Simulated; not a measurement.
# What HF and r²SCAN cost for C5H7GeNO

C5H7GeNO (SMILES O=Cc1[nH]cc[c]1[GeH3]) has 15 atoms, and is taken here as neutral and with spin multiplicity 1. A run at the r²SCAN-D4/def2-SVP level (165 basis functions) finished in 7.8 s, on 2 threads of an Arm Neoverse N1.

Neighbour distances include: Ge–C 1.94 Å, C–O 1.22 Å, C–N 1.35 to 1.37 Å, C–C 1.38 to 1.42 Å. Single points, computed with an electronic-structure code. Each one ran with 2 threads of an Arm Neoverse N1.
- r²SCAN-D4 (def2-SVP, 165 functions; no search from other starts): 7.8 s; energy −2401.02142 hartree, HOMO–LUMO gap 3.80 eV
- HF (STO-3G, 60 functions): 0.97 s; energy −2370.40374 hartree

No cost ratio is given, since the runs differ in settings.

The r²SCAN-D4/def2-SVP run was launched with `dft run input.yaml --threads 2 --pin off --max-ram 5220MiB --events-out events.jsonl --progress --plain --runs-dir runs`.

Times are wall-clock times, each measured once on a shared host, where other jobs can slow it. The program was a development build of December 2026, and later builds may differ in speed. Unless noted, its times include a search for a lower state from other starts. The results hold for the settings shown, and need not be converged.
